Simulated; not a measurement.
# What PBE and CCSD(T) cost for CH4NaO

CH4NaO (SMILES CO.[Na+]) has 7 atoms, and is taken here with a charge of +1 and with spin multiplicity 1. A run at the CCSD(T)/def2-TZVPPD level (180 basis functions) needed 44 s, on 2 threads of an Arm Neoverse V2.

Neighbour distances: C–O 1.44 Å, O–H 0.96 Å, C–H 1.09 Å. No bond of normal length joins Na and CH4O, which come within 4.36 Å. Single points, computed with an electronic-structure code. Settings: def2-TZVPPD (180 functions). Hardware for each run: 2 threads of an Arm Neoverse V2.

| Method | Energy (hartree) | Correlation energy (hartree) | HOMO–LUMO gap (eV) | Wall time | Notes |
| --- | --- | --- | --- | --- | --- |
| PBE-D4 | −277.61162 | – | – | 1.8 s |  |
| r²SCAN-D4 | −277.77480 | – | – | 3.3 s |  |
| B3LYP-D4 | −277.88772 | – | – | 2.5 s |  |
| PBE0-D4 | −277.63569 | – | 4.76 | 2.0 s |  |
| ωB97M-V | −277.79984 | – | – | 8.0 s |  |
| CCSD(T) | −277.40692 | −0.62930 | – | 44 s | 3 frozen orbitals |

With matching settings and hardware, r²SCAN-D4 took about 1.8 times as long as PBE-D4, ωB97M-V about 4.5 times and CCSD(T) about 24 times.

The CCSD(T) run was launched with `dft run in.yaml --threads 2 --pin off --events-out ev --progress --plain --max-ram 5222MiB`.

Times are wall-clock times, each measured once on a host shared with other jobs, which makes it rough. The times of the program are those of a development build of December 2026. Unless noted, its times include a search for a lower state from other starts. The results hold for the settings shown, and need not be converged.
